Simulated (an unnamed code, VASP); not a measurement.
# How long does HSE06 take for Hf3GeO8?

The system is a crystal of composition Hf3GeO8. A run at the HSE06 level (12 atoms, 4×4×4 k mesh) needed 21 s in the unnamed code, on 8 threads of an Intel Xeon 6975P-C (Granite Rapids).

Cell: 12 atoms, space group Pm-3m, edges of 4.995 Å, angles of 90°, 10.38 Å³ per atom. Single points with forces and stress, computed with the unnamed code. Settings: no spin polarisation.

| Method | Basis | k mesh | Gap (eV) | Pressure (GPa) | Largest force (eV/Å) | Wall time | Hardware |
| --- | --- | --- | --- | --- | --- | --- | --- |
| PBEsol | PAW (an earlier set), 420 eV | 4×4×4 | none | 0.0 | 0.002 | 3.7 s | 4 threads, Intel Xeon at 2.6 GHz (Ice Lake) |
| r²SCAN | PAW (an earlier set), 500 eV | 8×8×8 | none | 1.0 | 0.131 | 7.6 s | 8 threads, AMD EPYC 7R43 (Zen 3) |
| HSE06 | PAW (an earlier set), 420 eV | 4×4×4 | 0.31 | −0.2 | 0.253 | 21 s | 8 threads, Intel Xeon 6975P-C (Granite Rapids) |

No ratio to PBEsol is drawn for r²SCAN or HSE06, since the runs differ in hardware or settings. HSE06 gives a gap of 0.31 eV where PBEsol gives none.

Starting cell: 12 atoms, space group Pm-3m, edges of 5.032 Å, angles of 90°, 10.62 Å³ per atom. Relaxations of cell and atoms, computed with VASP 6.6.1. Settings: an 8×8×8 k mesh; no spin polarisation.

| Method | Basis | Relaxed volume (Å³/atom) | Gap (eV) |
| --- | --- | --- | --- |
| PBEsol | PAW (Ge_d, Hf_pv, O), 600 eV | 10.26 | none |
| r²SCAN | PAW (Ge_d, Hf_pv, O), 660 eV | 10.28 | none |

The HSE06 run was launched with `dft run input.yaml --threads 8 --pin off --max-ram 22528MiB --backend cpu --events-out ev --progress --plain --runs-dir out`.

Times are wall-clock times, each measured once on a host shared with other jobs, which makes it rough. The unnamed code was a development build of December 2026, and later builds may differ in speed. Gaps are read on the k mesh, which can miss the band edges. Results belong to these settings; their convergence is not shown here.
